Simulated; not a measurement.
How long does HSE06 take for Si12N15Cl?

The system is a supercell of composition Si12N15Cl with a charge of +1 per cell. A run at the HSE06 level (28 atoms, 1×1×1 shifted k mesh) took 22 s, on 8 threads of an AMD EPYC 7R43 (Zen 3), building on an earlier run. Every run below took under a minute.

Cell: 28 atoms, edges of 7.663, 7.663 and 5.852 Å, angles of 90°, 90° and 120°, 10.63 Å³ per atom. Single points with forces, computed with an electronic-structure code. Settings: a 1×1×1 shifted k mesh; spin-polarised; total moment held. Each one ran with 8 threads of an AMD EPYC 7R43 (Zen 3).

Method  Basis                         Gap (eV)  Largest force (eV/Å)  Net moment (μB)  Wall time  Notes
LDA     PAW (an earlier set), 420 eV  0.48      0.274                 1.00             2.7 s
PBE     PAW (an earlier set), 550 eV  0.85      0.027                 1.00             3.6 s
r²SCAN  PAW (an earlier set), 500 eV  1.35      0.197                 1.00             5.7 s
HSE06   PAW (an earlier set), 420 eV  1.79      0.199                 1.00             22 s       started from an earlier run; also populations, field gradients and analysis of states

No ratio to PBE is drawn for r²SCAN or HSE06, since the runs differ in settings. From LDA to HSE06 the gap goes from 0.48 to 1.79 eV. At one k point in this cell, the results of HSE06 may be off.

The HSE06 run was launched with:
    dft run input.yaml --threads 8 --pin off --max-ram 18841MiB --backend cpu --events-out ev --progress --plain --runs-dir out

Each time is the wall time of a single run on a host shared with other jobs, which makes it rough. The program was a development build of December 2026, and later builds may differ in speed. With spin, its times can include a search for a lower state. Gaps lie between the cell's highest filled and lowest empty level on the k mesh. The 1×1×1 mesh is coarse, and a denser one would cost more. Results belong to these settings; their convergence is not shown here.
